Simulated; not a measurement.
# The cost of calculations on C3H6KNa

C3H6KNa has 11 atoms, and is taken here as neutral and with spin multiplicity 1. A run at the r²SCAN-D4/def2-SVP level (111 basis functions) needed 3.6 s, on 2 threads of an Arm Neoverse V1.

Neighbour distances include: K–C 2.84 to 3.18 Å, Na–C 2.36 to 2.67 Å, C–C 1.35 to 1.43 Å, K–H 1.84 Å. Single points, run with an electronic-structure code. Each one ran with 2 threads of an Arm Neoverse V1.

| Method | Basis | Energy (hartree) | Wall time | Notes |
| --- | --- | --- | --- | --- |
| r²SCAN-D4 | def2-SVP (111 functions) | −879.67306 | 3.6 s | no search from other starts |
| HF | STO-3G (43 functions) | −868.46720 | 0.23 s |  |

No cost ratio is given, since the runs differ in settings.

The r²SCAN-D4/def2-SVP run was launched with `dft run input.yaml --threads 2 --pin off --max-ram 4350MiB --events-out events.jsonl --progress --plain --runs-dir runs`.

Each time is the wall time of a single run on a shared host, where other jobs can slow it. The times of the program are those of a development build of December 2026. Unless noted, its times include a search for a lower state from other starts. Results belong to these settings; their convergence is not shown here.
